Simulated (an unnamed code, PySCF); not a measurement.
# The cost of calculations on C4H8O2Si2

C4H8O2Si2 (SMILES [SiH3]O[SiH2]c1ccco1) has 16 atoms, and is taken here as neutral and with spin multiplicity 1. A run at the CCSD(T)/def2-SVP level (160 basis functions) needed 56 s in the unnamed code, on 4 threads of an Arm Neoverse V1.

Neighbour distances include: Si–O 1.66 Å, Si–C 1.87 Å, C–O 1.35 to 1.38 Å, C–C 1.37 to 1.43 Å. Single points, run with the unnamed code. Hardware for each run: 4 threads of an Arm Neoverse V1.

| Method | Basis | Energy (hartree) | Correlation energy (hartree) | Wall time | Notes |
| --- | --- | --- | --- | --- | --- |
| MP2 | def2-TZVPP (382 functions) | −885.27365 | −1.34008 | 20 s | 16 frozen orbitals |
| CCSD(T) | def2-SVP (160 functions) | −884.54223 | −1.17866 | 56 s | 16 frozen orbitals |

No ratio is drawn from the two times, since the runs differ in settings.

Another geometry was used too. Neighbour distances include: Si–O 1.62 Å, Si–C 1.87 Å, C–O 1.34 to 1.36 Å, C–C 1.36 to 1.41 Å. NMR calculation with field gradients, run with PySCF 2.14.0 (with in-house routines). Settings: pcSseg-1 (190 functions); density fitting; PBE0. Result: mean C shielding 47.9 ppm, mean H shielding 25.59 ppm, HOMO–LUMO gap 6.60 eV.

Another geometry was used too. Neighbour distances include: Si–O 1.62 to 1.63 Å, Si–C 1.88 Å, C–O 1.34 to 1.36 Å, C–C 1.36 to 1.41 Å. Single point, run with the unnamed code. Settings: def2-SVP (160 functions); no search from other starts. r²SCAN-D4 took 2.5 s on 4 threads of an Arm Neoverse V1. Result: energy −886.08513 hartree.

The CCSD(T)/def2-SVP run was launched with `dft run input.yaml --threads 4 --pin off --max-ram 7830MiB --events-out events.jsonl --progress --plain --runs-dir runs`.

Each time is the wall time of a single run on a host shared with other jobs, which makes it rough. The unnamed code was a development build of December 2026, and later builds may differ in speed. Unless noted, its times include a search for a lower state from other starts. Results belong to these settings; their convergence is not shown here.
